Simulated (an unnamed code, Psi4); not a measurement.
# How long does CCSD(T) take for SiH2SF2?

SiH2SF2 has 6 atoms, and is taken here with a charge of −1 and with spin multiplicity 2. A run at the CCSD(T)/def2-SVPD level (113 basis functions) finished in 2.3 min in the unnamed code, on 1 thread of an Intel Xeon Platinum 8488C (Sapphire Rapids).

Neighbour distances: Si–S 2.10 Å, Si–F 1.58 Å, S–H 1.35 Å, Si–H 1.47 Å. Single points, run with the unnamed code. Settings: def2-SVPD (113 functions); unrestricted. Each one ran with 1 thread of an Intel Xeon Platinum 8488C (Sapphire Rapids).

| Method | Energy (hartree) | Correlation energy (hartree) | Wall time | Notes |
| --- | --- | --- | --- | --- |
| BLYP | −888.29995 | – | 16 s |  |
| PBE | −887.81583 | – | 17 s |  |
| r²SCAN | −888.19019 | – | 41 s |  |
| HF | −886.23387 | – | 17 s |  |
| B3LYP | −888.36288 | – | 40 s |  |
| BHLYP | −888.24477 | – | 21 s |  |
| PBE0 | −887.87313 | – | 40 s |  |
| MP2 | −886.87631 | −0.64244 | 18 s | 12 frozen orbitals |
| CCSD(T) | −886.92350 | −0.68962 | 2.3 min | 12 frozen orbitals |

No ratio to PBE is drawn for the higher levels, because of different settings or searches for a lower state. The highest filled level lies above zero in at least one run, where the extra charge is then held only by the finite basis. MP2 gives 93 % of the correlation energy of CCSD(T).

The geometry is the same as above. Single points, computed with Psi4 1.11. Settings: def2-SVPD (113 functions); unrestricted.

| Method | Energy (hartree) | Correlation energy (hartree) | Notes |
| --- | --- | --- | --- |
| SVWN5 | −884.54133 | – | also forces |
| HF | −886.23387 | – | also forces |
| B2PLYP | −887.90509 | – | 12 frozen orbitals |
| MP2 | −886.87631 | −0.64244 | 12 frozen orbitals |

No ratio to SVWN5 is drawn for B2PLYP or MP2, since the runs differ in hardware or settings. The highest filled level lies above zero in at least one run, where the extra charge is then held only by the finite basis.

The CCSD(T) run was launched with `dft run molecule.yaml --threads 1 --pin off --max-ram 2610MiB --events-out events.jsonl --progress --plain --runs-dir runs`.

Each time is the wall time of a single run on a shared host, where other jobs can slow it. The times of the unnamed code are those of a development build of December 2026. Unless noted, its times include a search for a lower state from other starts. Results belong to these settings; their convergence is not shown here.
